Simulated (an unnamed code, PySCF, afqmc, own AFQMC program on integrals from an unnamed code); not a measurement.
What PBE and CCSD(T) cost for C2H

C2H has 3 atoms, and is taken here with a charge of +1 and with spin multiplicity 3, which need not be its ground state. A run at the CCSD(T)/def2-QZVPP level (144 basis functions) took 6.5 s in the unnamed code, on 4 threads of an Arm Neoverse V2.

Neighbour distances: C–C 1.20 Å, C–H 1.07 Å. Single points, computed with the unnamed code.

Method               Basis                       Energy (hartree)  Correlation energy (hartree)  Wall time  Hardware                                           Notes
LDA                  6-31G (20 functions)        −75.41163         –                             0.36 s     1 thread, Intel Xeon at 2.6 GHz                    unrestricted
PBE                  6-31G (20 functions)        −76.05720         –                             0.39 s     1 thread, Intel Xeon at 2.6 GHz                    unrestricted
r²SCAN               6-31G (20 functions)        −76.11767         –                             0.84 s     1 thread, Intel Xeon at 2.6 GHz                    unrestricted
HF                   6-31G (20 functions)        −75.74973         –                             0.12 s     1 thread, Intel Xeon at 2.6 GHz                    unrestricted
B3LYP                6-31G (20 functions)        −76.16168         –                             0.42 s     1 thread, Intel Xeon at 2.6 GHz                    unrestricted
PBE0                 6-31G (20 functions)        −76.06374         –                             0.33 s     1 thread, Intel Xeon at 2.6 GHz                    unrestricted
ωB97M-V              6-31G (20 functions)        −76.12974         –                             1.2 s      1 thread, Intel Xeon at 2.6 GHz                    unrestricted
B2PLYP               6-31G (20 functions)        −76.06284         –                             0.42 s     1 thread, Intel Xeon at 2.6 GHz                    2 frozen orbitals; unrestricted
MP2                  6-31G (20 functions)        −75.85286         −0.10313                      0.27 s     1 thread, Intel Xeon at 2.6 GHz                    2 frozen orbitals; unrestricted; also forces
RPA@PBE              6-31G (20 functions)        −75.94822         −0.21341                      0.63 s     1 thread, Intel Xeon at 2.6 GHz                    2 frozen orbitals; unrestricted
FIC-NEVPT4(SD)(2,6)  def2-SVP (33 functions)     −75.90674         –                             0.99 s     1 thread, Intel Xeon at 2.6 GHz                    frozen core; restricted open-shell; no search from other starts
CCSD(T)              6-31G (20 functions)        −75.88564         −0.13591                      0.63 s     1 thread, Intel Xeon at 2.6 GHz                    2 frozen orbitals; unrestricted
CCSD(T)              def2-TZVPP (76 functions)   −76.04082         −0.23163                      15 s       1 × NVIDIA H100 + 1 thread, AMD EPYC 7R13 (Zen 3)  2 frozen orbitals; unrestricted
CCSD(T)              def2-QZVPP (144 functions)  −76.05725         −0.24474                      6.5 s      4 threads, Arm Neoverse V2                         2 frozen orbitals; unrestricted
CCSDT(Q)             6-31G (20 functions)        −75.88685         −0.13711                      2.8 s      1 thread, Intel Xeon at 2.6 GHz                    2 frozen orbitals; unrestricted
CCSDTQ               6-31G (20 functions)        −75.88694         −0.13721                      25 s       1 thread, Intel Xeon at 2.6 GHz                    2 frozen orbitals; unrestricted
full CI              6-31G (20 functions)        −75.88698         –                             11 s       1 thread, Intel Xeon at 2.6 GHz                    2 frozen orbitals; restricted open-shell

No ratio to PBE/6-31G is drawn for the higher levels, because of different hardware or settings or searches for a lower state. ⟨S²⟩ of the unrestricted determinant reaches 2.19, against 2.00 for a pure spin state. CCSDTQ/6-31G lies 1.30 millihartree below CCSD(T)/6-31G. The T1 diagnostic reaches 0.050, so coupled cluster is less dependable here than usual.

The geometry is the same as above. Single points, computed with afqmc (an in-house AFQMC program). Settings: unrestricted; 8 correlated electrons; integrals made beforehand.

Method      Basis                   Energy (hartree)  Hardware                                            Notes
AFQMC/CISD  6-31G (20 functions)    −75.88661         1 thread, Arm Neoverse V2                           phaseless, with the CISD trial state; statistical error 0.31 millihartree
AFQMC/CISD  cc-pVDZ (33 functions)  −75.97780         1 × NVIDIA H100 + 2 threads, AMD EPYC 7R13 (Zen 3)  phaseless, with the CISD trial state; statistical error 0.15 millihartree

Another geometry was used too. Neighbour distances: C–C 1.26 Å, C–H 1.10 Å. Single points, computed with PySCF 2.14.0 (with in-house routines). Settings: unrestricted. Hardware for each run: 1 thread of an Arm Neoverse V1.

Method       Basis                        Energy (hartree)  Correlation energy (hartree)  Notes
LDA          def2-TZVP (68 functions)     −75.47091         –                             density fitting
TPSS-D3(BJ)  def2-TZVP (68 functions)     −76.23571         –                             density fitting
HF           ma-def2-TZVP (76 functions)  −75.79053         –                             density fitting
PBE0-D3(BJ)  def2-TZVP (68 functions)     −76.08905         –                             density fitting
MP2          ma-def2-TZVP (76 functions)  −75.97541         −0.18485                      2 frozen orbitals
CCSD(T)      ma-def2-TZVP (76 functions)  −76.01631         −0.22575                      2 frozen orbitals

No ratio to LDA/def2-TZVP is drawn for the higher levels, because of different settings or a very short run. MP2/ma-def2-TZVP gives 82 % of the correlation energy of CCSD(T)/ma-def2-TZVP.

The CCSD(T)/def2-QZVPP run was launched with:
    dft run in.yaml --threads 4 --pin off --events-out ev --progress --plain --max-ram 9574MiB

Each time is the wall time of a single run on a host shared with other jobs, which makes it rough. Other jobs may have used the GPU too. The unnamed code was a development build of December 2026, and later builds may differ in speed. Unless noted, its times include a search for a lower state from other starts. The results hold for the settings shown, and need not be converged.
